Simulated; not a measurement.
# What PBE and CCSD(T) cost for C8O8Rh2

C8O8Rh2 has 18 atoms, and is taken here as neutral and with spin multiplicity 1. A run at the CCSD(T)/def2-SVP level (286 basis functions) took 43 s, on one NVIDIA H100 GPU and 2 threads of an AMD EPYC 7R13 (Zen 3), building on an earlier run. Every run below took under a minute.

Neighbour distances: Rh–Rh 2.78 Å, Rh–C 1.95 to 2.09 Å, C–O 1.15 to 1.18 Å. Single points, computed with an electronic-structure code. Settings: no search from other starts.

| Method | Basis | Energy (hartree) | Correlation energy (hartree) | HOMO–LUMO gap (eV) | Dipole (D) | Wall time | Hardware | Notes |
| --- | --- | --- | --- | --- | --- | --- | --- | --- |
| BLYP-D4 | def2-TZVP (576 functions) | −1128.30261 | – | 2.93 | – | 17 s | 1 × NVIDIA H100 + 2 threads, AMD EPYC 7R13 (Zen 3) | density fitting; core potential; started from an earlier run |
| PBE-D4 | def2-TZVP (576 functions) | −1127.54302 | – | 2.95 | 1.05 | 16 s | 1 × NVIDIA H100 + 2 threads, AMD EPYC 7R13 (Zen 3) | density fitting; core potential; started from an earlier run; also forces |
| r²SCAN-D4 | def2-TZVP (576 functions) | −1128.05433 | – | 3.23 | – | 15 s | 1 × NVIDIA H100 + 2 threads, AMD EPYC 7R13 (Zen 3) | density fitting; core potential; started from an earlier run |
| HF | STO-3G (134 functions) | −10169.47884 | – | 9.18 | – | 11 s | 2 threads, AMD EPYC 7R13 (Zen 3) |  |
| PBE0-D4 | def2-TZVP (576 functions) | −1127.35202 | – | 4.94 | – | 19 s | 1 × NVIDIA H100 + 2 threads, AMD EPYC 7R13 (Zen 3) | density fitting; core potential; started from an earlier run |
| MP2 | def2-TZVP (576 functions) | −1126.07690 | −4.36792 | – | – | 19 s | 1 × NVIDIA H100 + 2 threads, AMD EPYC 7R13 (Zen 3) | 16 frozen orbitals; core potential; started from an earlier run |
| CCSD(T) | def2-SVP (286 functions) | −1124.06878 | −3.51503 | – | – | 43 s | 1 × NVIDIA H100 + 2 threads, AMD EPYC 7R13 (Zen 3) | 16 frozen orbitals; core potential; started from an earlier run |

No ratio to PBE-D4/def2-TZVP is drawn for the higher levels, since the runs differ in settings. A busy host probably lengthened several of these runs.

The CCSD(T)/def2-SVP run was launched with `dft run in.yaml --threads 2 --pin off --events-out ev --progress --plain --max-ram 32768MiB --backend cuda --devices 0, --max-vram 18GiB`.

Each time is the wall time of a single run on a host shared with other jobs, which makes it rough. Other jobs may have used the GPU too. The times of the program are those of a development build of December 2026. Results belong to these settings; their convergence is not shown here.
